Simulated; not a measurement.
# What PBE and CCSD(T) cost for CH4ClFOSTi

CH4ClFOSTi (SMILES C[O][Ti]([F])([SH])[Cl]) has 10 atoms, and is taken here as neutral and with spin multiplicity 1. A run at the CCSD(T)/def2-TZVPP level (297 basis functions) finished in 26 s, on one NVIDIA H100 GPU and 2 threads of an AMD EPYC 7R13 (Zen 3). Every run below took under a minute.

Neighbour distances include: Ti–Cl 2.20 Å, Ti–S 2.28 Å, Ti–F 1.76 Å, Ti–O 1.73 Å. Single points, run with an electronic-structure code. Hardware for each run: one NVIDIA H100 GPU and 2 threads of an AMD EPYC 7R13 (Zen 3).

| Method | Basis | Energy (hartree) | Correlation energy (hartree) | HOMO–LUMO gap (eV) | Dipole (D) | Wall time | Notes |
| --- | --- | --- | --- | --- | --- | --- | --- |
| PBE-D4 | def2-TZVPP (297 functions) | −1923.02342 | – | 3.22 | 2.92 | 6.5 s | also forces |
| r²SCAN-D4 | def2-TZVPP (297 functions) | −1923.63426 | – | 3.55 | 2.91 | 6.0 s | also forces |
| PBE0-D4 | def2-TZVPP (297 functions) | −1923.09088 | – | 5.30 | – | 4.3 s |  |
| ωB97M-V | def2-TZVPP (297 functions) | −1923.61978 | – | 9.57 | 2.86 | 15 s | also forces |
| ωB97X-V | def2-TZVPP (297 functions) | −1923.46873 | – | 9.72 | – | 12 s |  |
| B2PLYP | def2-TZVPP (297 functions) | −1923.25171 | – | – | – | 7.5 s | 18 frozen orbitals |
| MP2 | def2-QZVPP (524 functions) | −1921.91673 | −1.59280 | – | – | 8.5 s | 18 frozen orbitals |
| CCSD(T) | def2-TZVPP (297 functions) | −1921.85087 | −1.57588 | – | – | 26 s | 18 frozen orbitals |

No ratio to PBE-D4/def2-TZVPP is drawn for the higher levels, because of different settings or a GPU on a shared host.

The CCSD(T)/def2-TZVPP run was launched with `dft run in.yaml --threads 2 --pin off --events-out ev --progress --plain --max-ram 32768MiB --backend cuda --devices 0, --max-vram 18GiB`.

Each time is the wall time of a single run on a host shared with other jobs, which makes it rough. Other jobs may have used the GPU too. The times of the program are those of a development build of December 2026. Unless noted, its times include a search for a lower state from other starts. Results belong to these settings; their convergence is not shown here.
